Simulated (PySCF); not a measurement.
# How long does BHandHLYP take for C4H4P?

C4H4P (SMILES c1cpc[cH-]1) has 9 atoms, and is taken here with a charge of −1 and with spin multiplicity 1. A run at the BHandHLYP/ma-def2-TZVP level (205 basis functions) finished in 3.5 s in PySCF, on 1 thread of an AMD EPYC 9R45 (Zen 5). Every run below took under a minute.

Neighbour distances: C–P 1.77 Å, C–C 1.40 to 1.42 Å, C–H 1.10 Å. Single points, run with PySCF 2.14.0 (with in-house routines). Settings: ma-def2-TZVP (205 functions); density fitting. Each run used 1 thread of an AMD EPYC 9R45 (Zen 5).

| Method | Energy (hartree) | HOMO–LUMO gap (eV) | Wall time |
| --- | --- | --- | --- |
| BP86-D3(BJ) | −496.32077 | 2.89 | 12 s |
| BHandHLYP | −496.15773 | 4.83 | 3.5 s |
| ωB97X-D3(BJ) | −496.35490 | 6.87 | 4.1 s |

No ratio to BP86-D3(BJ) is drawn for BHandHLYP or ωB97X-D3(BJ), since the runs differ in settings. The highest filled level lies above zero in at least one run, where the extra charge is then held only by the finite basis.

Each time is the wall time of a single run on a shared host, where other jobs can slow it. Results belong to these settings; their convergence is not shown here.
